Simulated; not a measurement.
# Si3H2F: results and run times by method

Si3H2F (SMILES F[Si]=[SiH][SiH]) has 6 atoms, and is taken here as neutral and with spin multiplicity 2. A run at the r²SCAN-D4/def2-SVP level (78 basis functions) took 7.8 s, on 1 thread of an Arm Neoverse V2. Every run below took under ten seconds.

Neighbour distances: Si–Si 2.25 to 2.26 Å, Si–F 1.68 Å, Si–H 1.52 Å. Single points, run with an electronic-structure code. Settings: unrestricted. Each one ran with 1 thread of an Arm Neoverse V2.
- r²SCAN-D4 (def2-SVP, 78 functions; no search from other starts): 7.8 s; energy −968.95103 hartree
- HF (STO-3G, 34 functions): 1.1 s; energy −955.85913 hartree

No ratio is drawn from the two times, since the runs differ in settings. ⟨S²⟩ of the unrestricted determinant reaches 1.02, against 0.75 for a pure spin state.

The r²SCAN-D4/def2-SVP run was launched with `dft run input.yaml --threads 1 --pin off --max-ram 2610MiB --events-out events.jsonl --progress --plain --runs-dir runs`.

Each time is the wall time of a single run on a shared host, where other jobs can slow it. The times of the program are those of a development build of December 2026. Unless noted, its times include a search for a lower state from other starts. The results hold for the settings shown, and need not be converged.
